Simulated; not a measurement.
# What PBE and PBE0 cost for Cd2O2

Cd2O2 has 4 atoms, and is taken here as neutral and with spin multiplicity 1. A run at the PBE0-D4/def2-TZVP level (142 basis functions) needed 3.6 s, on 4 threads of an Arm Neoverse V1, building on an earlier run. Every run below took under ten seconds.

Neighbour distances: Cd–Cd 2.81 Å, O–O 1.22 Å. No bond of normal length joins Cd2 and O2, which come within 2.67 Å. Single points, run with an electronic-structure code. Settings: def2-TZVP (142 functions); no search from other starts; core potential; started from an earlier run. Each run used 4 threads of an Arm Neoverse V1.

| Method | Energy (hartree) | HOMO–LUMO gap (eV) | Wall time |
| --- | --- | --- | --- |
| PBE-D4 | −485.79964 | – | 1.8 s |
| r²SCAN-D4 | −485.95963 | – | 3.4 s |
| PBE0-D4 | −485.74177 | 2.22 | 3.6 s |

No ratio to PBE-D4 is drawn for r²SCAN-D4 or PBE0-D4, because of a start from an earlier run.

The PBE0-D4 run was launched with `dft run in.yaml --threads 4 --pin off --events-out ev --progress --plain --max-ram 3916MiB`.

Each time is the wall time of a single run on a host shared with other jobs, which makes it rough. The program was a development build of December 2026, and later builds may differ in speed. Results belong to these settings; their convergence is not shown here.
